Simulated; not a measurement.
# What PBE and r²SCAN cost for LiB2BiO6

The system is a crystal of composition LiB2BiO6. A run at the r²SCAN level (20 atoms, 5×4×3 k mesh) finished in 1.7 min, on 1 thread of an Arm Neoverse V1.

Cell: 20 atoms, space group P2_1/c, edges of 4.621, 5.987 and 9.081 Å, angles of 90°, 117.8° and 90°, 11.11 Å³ per atom. Single points with forces, stress, populations and field gradients, run with an electronic-structure code. Settings: a 5×4×3 k mesh; no spin polarisation. Hardware for each run: 1 thread of an Arm Neoverse V1.
- PBE (plane waves to 420 eV with PAW): 48 s; gap 1.07 eV, pressure −0.9 GPa, largest force 0.164 eV/Å
- r²SCAN (plane waves to 500 eV with PAW): 1.7 min; gap 1.41 eV, pressure −6.5 GPa, largest force 0.523 eV/Å

No cost ratio is given, since the runs differ in settings.

The r²SCAN run was launched with `dft run input.yaml --threads 1 --pin off --max-ram 2560MiB --backend cpu --events-out ev --progress --plain --runs-dir out`.

Times are wall-clock times, each measured once on a host shared with other jobs, which makes it rough. The program was a development build of December 2026, and later builds may differ in speed. Gaps are read on the k mesh, which can miss the band edges. The results hold for the settings shown, and need not be converged.
